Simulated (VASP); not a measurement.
# How long does r²SCAN take for CoH4?

The system is a crystal of composition CoH4. A run at the r²SCAN level (5 atoms, 12×12×12 k mesh) took 15 min in VASP, with 1 MPI rank on an Intel Xeon.

Cell: 5 atoms, space group R-3m, edges of 5.109 Å, angles of 29°, 5.56 Å³ per atom. Single points with forces and stress, run with VASP 6.6.1. Settings: a 12×12×12 k mesh; no spin polarisation.

| Method | Basis | Gap (eV) | Pressure (GPa) | Largest force (eV/Å) | Wall time | Hardware |
| --- | --- | --- | --- | --- | --- | --- |
| PBE | PAW (Co, H), 520 eV | none | −0.4 | 0.015 | 6.2 min | 1 MPI rank, Intel Xeon Platinum 8259CL (Cascade Lake) |
| r²SCAN | PAW (Co, H), 660 eV | none | −4.0 | 0.182 | 15 min | 1 MPI rank, Intel Xeon |

No cost ratio is given, since the runs differ in hardware and settings. The time of r²SCAN includes a first step with PBE, which took 3.8 min.

Each step of the r²SCAN run was launched with `mpirun -np 1 vasp_std > vasp.out`.

Each time is the wall time of a single run on a host shared with other jobs, which makes it rough. Results belong to these settings; their convergence is not shown here.
